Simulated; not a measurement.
# C4H8Sn: results and run times by method

C4H8Sn has 13 atoms, and is taken here as neutral and with spin multiplicity 1. A run at the r²SCAN-D4/def2-SVP level (122 basis functions) finished in 1.4 s, on 2 threads of an Intel Xeon 6975P-C (Granite Rapids). Every run below took under ten seconds.

Neighbour distances: C–C 1.29 to 1.50 Å, Sn–H 1.80 Å, C–H 1.08 to 1.09 Å. No bond of normal length joins C4H6 and SnH2, which come within 2.71 Å. Single points, run with an electronic-structure code. Hardware for each run: 2 threads of an Intel Xeon 6975P-C (Granite Rapids).
- r²SCAN-D4 (def2-SVP, 122 functions; no search from other starts; core potential): 1.4 s; energy −371.29849 hartree, HOMO–LUMO gap 3.17 eV
- HF (STO-3G, 55 functions): 0.36 s; energy −6117.39192 hartree

No cost ratio is given, since the runs differ in settings.

The r²SCAN-D4/def2-SVP run was launched with `dft run input.yaml --threads 2 --pin off --max-ram 5220MiB --events-out events.jsonl --progress --plain --runs-dir runs`.

Each time is the wall time of a single run on a host shared with other jobs, which makes it rough. The times of the program are those of a development build of December 2026. Unless noted, its times include a search for a lower state from other starts. Results belong to these settings; their convergence is not shown here.
